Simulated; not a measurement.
How long does r²SCAN take for CH5AlSSi?

CH5AlSSi (SMILES [CH3][AlH-]1[SiH]=[S+]1) has 9 atoms, and is taken here as neutral and with spin multiplicity 1. A run at the r²SCAN-D4/def2-SVP level (93 basis functions) finished in 4.5 s, on 2 threads of an Intel Xeon at 2.5 GHz (Skylake/Cascade Lake). Every run below took under ten seconds.

Neighbour distances include: Si–S 2.13 Å, Al–S 2.31 Å, Al–Si 2.47 Å, Al–C 1.99 Å. Single points, computed with an electronic-structure code. Hardware for each run: 2 threads of an Intel Xeon at 2.5 GHz (Skylake/Cascade Lake).

Method     Basis                    Energy (hartree)  Wall time  Notes
r²SCAN-D4  def2-SVP (93 functions)  −970.81989        4.5 s      no search from other starts
HF         STO-3G (37 functions)    −958.10007        1.1 s

No ratio is drawn from the two times, since the runs differ in settings.

The r²SCAN-D4/def2-SVP run was launched with:
    dft run input.yaml --threads 2 --pin off --max-ram 4350MiB --events-out events.jsonl --progress --plain --runs-dir runs

Each time is the wall time of a single run on a shared host, where other jobs can slow it. The program was a development build of December 2026, and later builds may differ in speed. Unless noted, its times include a search for a lower state from other starts. Results belong to these settings; their convergence is not shown here.
